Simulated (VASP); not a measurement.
# Ir2Si2H at 2 levels of theory: results, times and hardware

The system is a crystal of composition Ir2Si2H. A run at the HSE06 level (5 atoms, 3×3×3 k mesh) finished in 5.8 min in VASP, with 1 MPI rank on an Intel Xeon (Emerald Rapids).

Cell: 5 atoms, space group I4/mmm, edges of 3.598, 3.598 and 5.137 Å, angles of 69.5°, 69.5° and 90°, 11.55 Å³ per atom. Single point with forces and stress, computed with VASP 6.6.1. Settings: plane waves to 400 eV with PAW (H, Ir, Si); a 3×3×3 k mesh; no spin polarisation. HSE06 took 5.8 min with 1 MPI rank on an Intel Xeon (Emerald Rapids). Result: no gap, pressure 104.3 GPa, largest force 8.448 eV/Å.

The forces show that the atoms are well away from equilibrium. The time of HSE06 includes a first step with PBE, which took 7.5 s.

Another cell: 5 atoms, space group I4/mmm, edges of 3.840, 3.840 and 5.231 Å, angles of 68.5°, 68.5° and 90°, 13.18 Å³ per atom. Single point with forces, stress and populations, computed with VASP 6.6.1. Settings: plane waves to 520 eV with PAW (H, Ir, Si); a 5×5×4 shifted k mesh; noncollinear spin. PBE+SOC took 5.0 min with 1 MPI rank on an Intel Xeon 6975P-C (Granite Rapids). Result: pressure 49.7 GPa, largest force 5.800 eV/Å.

The forces show that the atoms are well away from equilibrium.

Each step of the HSE06 run was launched with `mpirun -np 1 vasp_std > vasp.out`.

Each time is the wall time of a single run on a host shared with other jobs, which makes it rough. The 3×3×3 mesh is coarse, and a denser one would cost more. Results belong to these settings; their convergence is not shown here.
